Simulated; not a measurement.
# AlSiNH2F2 at 2 levels of theory: results, times and hardware

AlSiNH2F2 (SMILES [F][AlH-]1[NH+]=[Si]1F) has 7 atoms, and is taken here as neutral and with spin multiplicity 1. A run at the r²SCAN-D4/def2-SVP level (88 basis functions) took 4.8 s, on 1 thread of an Intel Xeon at 2.5 GHz (Skylake/Cascade Lake).

Neighbour distances include: Al–Si 2.46 Å, Si–F 1.64 Å, Al–F 1.65 Å, Si–N 1.70 Å. Single points, computed with an electronic-structure code. Each one ran with 1 thread of an Intel Xeon at 2.5 GHz (Skylake/Cascade Lake).
- r²SCAN-D4 (def2-SVP, 88 functions; no search from other starts): 4.8 s; energy −787.17020 hartree
- HF (STO-3G, 35 functions): 0.89 s; energy −775.65431 hartree

No ratio is drawn from the two times, since the runs differ in settings.

The r²SCAN-D4/def2-SVP run was launched with `dft run input.yaml --threads 1 --pin off --max-ram 2610MiB --events-out events.jsonl --progress --plain --runs-dir runs`.

Times are wall-clock times, each measured once on a host shared with other jobs, which makes it rough. The program was a development build of December 2026, and later builds may differ in speed. Unless noted, its times include a search for a lower state from other starts. Results belong to these settings; their convergence is not shown here.
